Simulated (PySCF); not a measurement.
# How long does CAM-B3LYP take for C3N3Yb?

C3N3Yb has 7 atoms, and is taken here with a charge of −1 and with spin multiplicity 1. A run at the CAM-B3LYP level (115 basis functions) needed 9.3 s in PySCF, on 2 threads of an Arm Neoverse V1, building on an earlier run. Every run below took under ten seconds.

Neighbour distances: Yb–C 2.54 Å, C–N 1.17 Å. Single points with forces, run with PySCF 2.14.0. Settings: Yb lcecp-0-SVP with ECP60, C def2-SVP, N def2-SVP (115 functions); density fitting; 14 f electrons in the core, outside the multiplicity; started from an earlier run. Each run used 2 threads of an Arm Neoverse V1.

| Method | Energy (hartree) | HOMO–LUMO gap (eV) | Wall time |
| --- | --- | --- | --- |
| CAM-B3LYP | −311.28152 | 9.09 | 9.3 s |
| TPSSh | −311.45299 | 5.92 | 9.8 s |

No ratio is drawn from the two times, because of a start from an earlier run.

The CAM-B3LYP run was launched with `OMP_NUM_THREADS=2 python run.py`.

Each time is the wall time of a single run on a shared host, where other jobs can slow it. Results belong to these settings; their convergence is not shown here.
